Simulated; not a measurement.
# CH8GeSSi: results and run times by method

CH8GeSSi (SMILES C[SiH2][GeH2][SH]) has 12 atoms, and is taken here as neutral and with spin multiplicity 1. A run at the CCSD(T)/def2-TZVPP level (275 basis functions) finished in 5.3 min, on 4 threads of an Arm Neoverse V1.

Neighbour distances include: Ge–S 2.24 Å, Ge–Si 2.38 Å, Si–C 1.87 Å, Ge–H 1.54 Å. Single points, computed with an electronic-structure code. Each one ran with 4 threads of an Arm Neoverse V1.

| Method | Basis | Energy (hartree) | Correlation energy (hartree) | HOMO–LUMO gap (eV) | Dipole (D) | Wall time | Notes |
| --- | --- | --- | --- | --- | --- | --- | --- |
| PBE-D4 | def2-TZVPP (275 functions) | −2806.98308 | – | 4.73 | 1.58 | 3.4 s | also forces |
| r²SCAN-D4 | def2-TZVPP (275 functions) | −2807.59277 | – | 5.24 | 1.68 | 7.0 s | also forces |
| B3LYP-D4 | def2-TZVPP (275 functions) | −2807.79002 | – | 6.29 | 1.66 | 8.0 s | also forces |
| PBE0-D4 | def2-TZVPP (275 functions) | −2807.11262 | – | 6.74 | – | 5.5 s |  |
| ωB97X-V | def2-TZVPP (275 functions) | −2807.37370 | – | 11.04 | – | 13 s |  |
| B2PLYP | def2-TZVPP (275 functions) | −2807.01577 | – | – | – | 8.5 s | 20 frozen orbitals |
| MP2 | def2-QZVPP (526 functions) | −2805.54349 | −1.04729 | – | – | 37 s | 20 frozen orbitals |
| CCSD(T) | def2-TZVPP (275 functions) | −2805.27005 | −0.83794 | – | – | 5.3 min | 20 frozen orbitals |

On like hardware and at like settings, r²SCAN-D4/def2-TZVPP took about 2.1 times as long as PBE-D4/def2-TZVPP, and B3LYP-D4/def2-TZVPP about 2.3 times. No ratio to PBE-D4/def2-TZVPP is drawn for the other higher levels, since the runs differ in settings.

The CCSD(T)/def2-TZVPP run was launched with `dft run in.yaml --threads 4 --pin off --events-out ev --progress --plain --max-ram 10444MiB`.

Each time is the wall time of a single run on a host shared with other jobs, which makes it rough. The program was a development build of December 2026, and later builds may differ in speed. Unless noted, its times include a search for a lower state from other starts. The results hold for the settings shown, and need not be converged.
